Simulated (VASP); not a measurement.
# Timings for Ba3O2Br2: PBE and r²SCAN

The system is a periodic cell of composition Ba3O2Br2. A run at the r²SCAN level (28 atoms, 1×3×3 k mesh) needed 6.3 min in VASP, on one NVIDIA H100 GPU and 4 MPI ranks on an AMD EPYC 7R13 (Zen 3). Every run below took under ten minutes.

Cell: 28 atoms, space group Pnma, edges of 19.739, 6.367 and 7.585 Å, angles of 90°, 34.04 Å³ per atom. Single points with forces, stress and field gradients, computed with VASP 6.6.1. Settings: a 1×3×3 k mesh; no spin polarisation.

| Method | Basis | Gap (eV) | Pressure (GPa) | Largest force (eV/Å) | Wall time | Hardware |
| --- | --- | --- | --- | --- | --- | --- |
| PBE | PAW (Ba_sv, Br, O), 520 eV | 2.27 | 0.1 | 0.140 | 86 s | 1 × NVIDIA H100 + 1 MPI rank, AMD EPYC 7R13 (Zen 3) |
| r²SCAN | PAW (Ba_sv, Br, O), 580 eV | 2.69 | −0.6 | 0.144 | 6.3 min | 1 × NVIDIA H100 + 4 MPI ranks, AMD EPYC 7R13 (Zen 3) |

No cost ratio is given, since the runs differ in hardware and settings. The time of r²SCAN includes a first step with PBE, which took 3.6 min.

Each step of the r²SCAN run was launched with `mpirun -np 4 vasp_std > vasp.out`.

Times are wall-clock times, each measured once on a shared host, where other jobs can slow it. Other jobs may have used the GPU too. Gaps are read on the k mesh, which can miss the band edges. Results belong to these settings; their convergence is not shown here.
